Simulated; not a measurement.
# How long does r²SCAN take for In2SiH4?

In2SiH4 has 7 atoms, and is taken here as neutral and with spin multiplicity 1. A run at the r²SCAN-D4/def2-SVP level (90 basis functions) took 1.0 s, on 2 threads of an Intel Xeon 6975P-C (Granite Rapids). Every run below took under ten seconds.

Neighbour distances: In–In 3.36 Å, In–Si 2.84 to 3.11 Å, In–H 2.08 Å, Si–H 1.50 to 1.53 Å. No bond of normal length joins In2SiH3 and H, which come within 2.26 Å. Single points, run with an electronic-structure code. Each run used 2 threads of an Intel Xeon 6975P-C (Granite Rapids).
- r²SCAN-D4 (def2-SVP, 90 functions; no search from other starts; core potential): 1.0 s; energy −672.09563 hartree, HOMO–LUMO gap 1.93 eV
- HF (STO-3G, 67 functions): 0.58 s; energy −11653.43684 hartree

No ratio is drawn from the two times, since the runs differ in settings.

The r²SCAN-D4/def2-SVP run was launched with `dft run input.yaml --threads 2 --pin off --max-ram 4350MiB --events-out events.jsonl --progress --plain --runs-dir runs`.

Times are wall-clock times, each measured once on a host shared with other jobs, which makes it rough. The program was a development build of December 2026, and later builds may differ in speed. Unless noted, its times include a search for a lower state from other starts. The results hold for the settings shown, and need not be converged.
